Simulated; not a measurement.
# BSi8H16: results and run times by method

BSi8H16 has 25 atoms, and is taken here with a charge of +1 and with spin multiplicity 1. A run at the B3LYP-D4/def2-TZVP level (423 basis functions) needed 3.4 s, on one NVIDIA H100 GPU and 2 threads of an AMD EPYC 7R13 (Zen 3), building on an earlier run. Every run below took under ten seconds.

Neighbour distances: Si–Si 2.35 to 2.40 Å, B–Si 2.00 to 2.06 Å, Si–H 1.51 to 1.52 Å, B–H 1.27 Å. Single points, computed with an electronic-structure code. Settings: def2-TZVP (423 functions); no search from other starts; density fitting. Each one ran with one NVIDIA H100 GPU and 2 threads of an AMD EPYC 7R13 (Zen 3).

| Method | Energy (hartree) | HOMO–LUMO gap (eV) | Wall time | Notes |
| --- | --- | --- | --- | --- |
| PBE-D4 | −2348.96185 | 0.80 | 3.6 s | started from an earlier run |
| B3LYP-D4 | −2350.39380 | 1.77 | 3.4 s | started from an earlier run |
| PBE0-D4 | −2349.18986 | 2.05 | 4.4 s |  |

No ratio to PBE-D4 is drawn for B3LYP-D4 or PBE0-D4, because of different settings or a start from an earlier run.

The B3LYP-D4 run was launched with `dft run in.yaml --threads 2 --pin off --events-out ev --progress --plain --max-ram 31744MiB --backend cuda --devices 0, --max-vram 18GiB`.

Times are wall-clock times, each measured once on a host shared with other jobs, which makes it rough. Other jobs may have used the GPU too. The program was a development build of December 2026, and later builds may differ in speed. Results belong to these settings; their convergence is not shown here.
